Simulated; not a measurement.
# Au5O2 at 8 levels of theory: results, times and hardware

Au5O2 has 7 atoms, and is taken here with a charge of +1 and with spin multiplicity 1. A run at the RPA@PBE/def2-TZVP level (262 basis functions) needed 20 s, on 4 threads of an Arm Neoverse V2, building on an earlier run.

Neighbour distances: Au–Au 2.65 to 3.39 Å, Au–O 1.95 to 2.06 Å. Single points, computed with an electronic-structure code. Settings: def2-TZVP (262 functions); no search from other starts; core potential; started from an earlier run. Hardware for each run: 4 threads of an Arm Neoverse V2.

| Method | Energy (hartree) | Correlation energy (hartree) | HOMO–LUMO gap (eV) | Wall time | Notes |
| --- | --- | --- | --- | --- | --- |
| PBE-D4 | −828.99032 | – | 0.32 | 6.0 s | also forces |
| revPBE-D4 | −829.32237 | – | 0.34 | 5.5 s |  |
| B97M-V | −828.80092 | – | 0.68 | 21 s |  |
| r²SCAN-D4 | −829.13608 | – | 0.53 | 11 s |  |
| B3LYP-D4 | −829.14784 | – | 1.86 | 9.0 s |  |
| PBE0-D4 | −828.70781 | – | 2.28 | 12 s |  |
| MP2 | −826.06770 | −2.67347 | – | 12 s | 2 frozen orbitals |
| RPA@PBE | −826.69386 | −3.50591 | – | 20 s | 2 frozen orbitals |

No ratio to PBE-D4 is drawn for the higher levels, since the runs differ in settings.

The RPA@PBE run was launched with `dft run in.yaml --threads 4 --pin off --events-out ev --progress --plain --max-ram 4787MiB`.

Times are wall-clock times, each measured once on a shared host, where other jobs can slow it. The program was a development build of December 2026, and later builds may differ in speed. The results hold for the settings shown, and need not be converged.
